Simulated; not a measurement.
# Zn64HSe64: results and run times by method

The system is a supercell of composition Zn64HSe64. A run at the HSE06 level (129 atoms, 1×1×1 k mesh) needed 3.0 min, on one NVIDIA H100 GPU and 4 threads of an AMD EPYC 7R13 (Zen 3), building on an earlier run. Every run below took under five minutes.

Cell: 129 atoms, edges of 16.023 Å, angles of 60°, 22.55 Å³ per atom. Single points with forces, run with an electronic-structure code. Settings: spin-polarised; total moment held. Hardware for each run: one NVIDIA H100 GPU and 4 threads of an AMD EPYC 7R13 (Zen 3).

| Method | Basis | k mesh | Gap (eV) | Largest force (eV/Å) | Net moment (μB) | Wall time | Notes |
| --- | --- | --- | --- | --- | --- | --- | --- |
| PBE | PAW (an earlier set), 420 eV | 1×1×1 | 0.02 | 0.149 | 1.00 | 7.2 s | started from an earlier run |
| r²SCAN | PAW (an earlier set), 500 eV | 1×1×1 shifted | 0.02 | 0.313 | 1.00 | 24 s |  |
| HSE06 | PAW (an earlier set), 420 eV | 1×1×1 | – | 0.459 | – | 3.0 min | started from an earlier run; also populations, field gradients and analysis of states |

No ratio to PBE is drawn for r²SCAN or HSE06, since the runs differ in settings. At one k point in this cell, the results of HSE06 may be off.

Each time is the wall time of a single run on a host shared with other jobs, which makes it rough. Other jobs may have used the GPU too. The times of the program are those of a development build of December 2026. With spin, its times can include a search for a lower state. Gaps lie between the cell's highest filled and lowest empty level on the k mesh. The results hold for the settings shown, and need not be converged.
